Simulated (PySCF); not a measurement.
What OPBE and PBE0 cost for C6H8S2

C6H8S2 (SMILES CSCc1cccs1) has 16 atoms, and is taken here as neutral and with spin multiplicity 1. An NMR calculation at the PBE0/pcSseg-1 level (190 basis functions) needed 18 s in PySCF, on 1 thread of an AMD EPYC 9R45 (Zen 5). Every run below took under a minute.

Neighbour distances: C–S 1.72 to 1.84 Å, C–C 1.36 to 1.48 Å, C–H 1.07 to 1.09 Å. NMR calculations, computed with PySCF 2.14.0 (with in-house routines). Settings: density fitting. Each run used 1 thread of an AMD EPYC 9R45 (Zen 5).

Method  Basis                     Mean C shielding (ppm)  Mean H shielding (ppm)  HOMO–LUMO gap (eV)  Wall time  Notes
OPBE    cc-pVDZ (160 functions)   105.2                   27.27                   3.81                11 s       continuum solvent, dichloromethane
PBE0    pcSseg-1 (190 functions)  86.0                    27.37                   5.64                18 s       also field gradients and fields on a grid

No cost ratio is given, since the runs differ in settings.

Times are wall-clock times, each measured once on a host shared with other jobs, which makes it rough. Results belong to these settings; their convergence is not shown here.
